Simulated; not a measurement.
# LaPd2Ga3: results and run times by method

The system is a crystal of composition LaPd2Ga3. A run at the r²SCAN level (6 atoms, 6×6×8 k mesh) finished in 21 s, on 1 thread of an AMD EPYC 9R45 (Zen 5). Every run below took under a minute.

Starting cell: 6 atoms, space group Cmmm, edges of 5.567, 5.567 and 4.207 Å, angles of 90°, 90° and 119.4°, 18.94 Å³ per atom. Relaxation of cell and atoms, run with an electronic-structure code. Settings: plane waves to 420 eV with PAW; a 6×6×8 k mesh; no spin polarisation. PBE took 44 s on 1 thread of an AMD EPYC 9R45 (Zen 5). Result: relaxed volume 19.01 Å³/atom, no gap.

Another cell: 6 atoms, space group Cmmm, edges of 5.604, 5.604 and 4.169 Å, angles of 90°, 90° and 119.4°, 19.01 Å³ per atom. Single point with forces and stress, run with an electronic-structure code. Settings: plane waves to 500 eV with PAW; a 6×6×8 k mesh; no spin polarisation. r²SCAN took 21 s on 1 thread of an AMD EPYC 9R45 (Zen 5). Result: no gap, pressure −2.7 GPa, largest force 0.017 eV/Å.

The r²SCAN run was launched with `dft run input.yaml --threads 1 --pin off --max-ram 2560MiB --backend cpu --events-out ev --progress --plain --runs-dir out`.

Times are wall-clock times, each measured once on a shared host, where other jobs can slow it. The times of the program are those of a development build of December 2026. Results belong to these settings; their convergence is not shown here.
